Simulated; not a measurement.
# How long does RPA@PBE take for Sn4Te9?

Sn4Te9 has 13 atoms, and is taken here with a charge of −1 and with spin multiplicity 2. A run at the RPA@PBE/def2-SVP level (338 basis functions) finished in 11 s, on one NVIDIA H100 GPU and 2 threads of an AMD EPYC 7R13 (Zen 3), building on an earlier run. Every run below took under a minute.

Neighbour distances: Te–Te 2.74 to 3.07 Å, Sn–Te 2.73 to 3.19 Å, Sn–Sn 3.05 to 3.39 Å. Single points, run with an electronic-structure code. Settings: unrestricted; no search from other starts; core potential; started from an earlier run. Each run used one NVIDIA H100 GPU and 2 threads of an AMD EPYC 7R13 (Zen 3).
- PBE-D4 (def2-SVP, 338 functions): 4.0 s; energy −3270.00092 hartree
- r²SCAN-D4 (def2-TZVP, 650 functions; density fitting): 8.6 s; energy −3271.38018 hartree
- PBE0-D4 (def2-SVP, 338 functions): 9.0 s; energy −3270.15568 hartree
- PBE-QIDH (def2-TZVP, 650 functions; 52 frozen orbitals; density fitting): 14 s; energy −3267.95495 hartree
- MP2 (def2-SVP, 338 functions; 52 frozen orbitals): 11 s; energy −3258.32281 hartree, correlation energy −1.49446 hartree
- RPA@PBE (def2-SVP, 338 functions; 52 frozen orbitals): 11 s; energy −3258.96374 hartree, correlation energy −2.33001 hartree

No ratio to PBE-D4/def2-SVP is drawn for the higher levels, because of different settings or a start from an earlier run.

The RPA@PBE/def2-SVP run was launched with `dft run in.yaml --threads 2 --pin off --events-out ev --progress --plain --max-ram 22528MiB --backend cuda --devices 0, --max-vram 18GiB`.

Each time is the wall time of a single run on a host shared with other jobs, which makes it rough. Other jobs may have used the GPU too. The program was a development build of December 2026, and later builds may differ in speed. The results hold for the settings shown, and need not be converged.
